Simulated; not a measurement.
AuSi215: results and run times by method

The system is a supercell of composition AuSi215 with a charge of +1 per cell. A run at the HSE06 level (216 atoms, 1×1×1 shifted k mesh) needed 5.9 min, on one NVIDIA GB300 GPU and 8 threads of an Arm Neoverse V2.

Cell: 216 atoms, edges of 16.298 Å, angles of 90°, 20.04 Å³ per atom. Single point with forces, populations and analysis of states, run with an electronic-structure code. Settings: plane waves to 420 eV with PAW; a 1×1×1 shifted k mesh; no spin polarisation; symmetry off. HSE06 took 5.9 min on one NVIDIA GB300 GPU and 8 threads of an Arm Neoverse V2. Result: gap 0.62 eV, largest force 0.265 eV/Å.

Starting cell: 216 atoms, edges of 16.298 Å, angles of 90°, 20.04 Å³ per atom. Its atoms' positions may differ from those above. Relaxation of the atoms, run with an electronic-structure code. Further output: populations. Settings: plane waves to 420 eV with PAW; a 1×1×1 shifted k mesh; no spin polarisation; symmetry off. PBEsol took 23 s on one NVIDIA GB300 GPU and 8 threads of an Arm Neoverse V2. Result: gap 0.35 eV.

The HSE06 run was launched with:
    dft run in.yaml --threads 8 --pin off --max-ram 118750MiB --runs-dir r --events-out ev --progress --plain --backend cuda --devices 0,

Each time is the wall time of a single run on a host shared with other jobs, which makes it rough. Other jobs may have used the GPU too. The program was a development build of December 2026, and later builds may differ in speed. Gaps lie between the cell's highest filled and lowest empty level on the k mesh. The results hold for the settings shown, and need not be converged.
